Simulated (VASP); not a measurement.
# What RPBE and r²SCAN cost for RbAgTe2

The system is a crystal of composition RbAgTe2. A relaxation of cell and atoms at the r²SCAN level (4 atoms, 5×5×5 k mesh) needed 56 min in VASP, with 1 MPI rank on an Intel Xeon (Emerald Rapids).

Starting cell: 4 atoms, space group R-3m, edges of 4.406, 4.406 and 7.598 Å, angles of 73.1°, 106.9° and 120°, 30.09 Å³ per atom. Relaxations of cell and atoms, run with VASP 6.6.1. Settings: a 5×5×5 k mesh; no spin polarisation. Hardware for each run: 1 MPI rank on an Intel Xeon (Emerald Rapids).

| Method | Basis | Relaxed volume (Å³/atom) | Gap (eV) | Wall time |
| --- | --- | --- | --- | --- |
| RPBE | PAW (Ag, Rb_sv, Te), 500 eV | 36.79 | none | 8.4 min |
| r²SCAN | PAW (Ag, Rb_sv, Te), 550 eV | 33.88 | none | 56 min |

No ratio is drawn from the two times, since the runs differ in settings. The time of r²SCAN includes a first relaxation with PBE, which took 12 min.

Each step of the r²SCAN run was launched with `mpirun -np 1 vasp_std > vasp.out`.

Times are wall-clock times, each measured once on a host shared with other jobs, which makes it rough. Results belong to these settings; their convergence is not shown here.
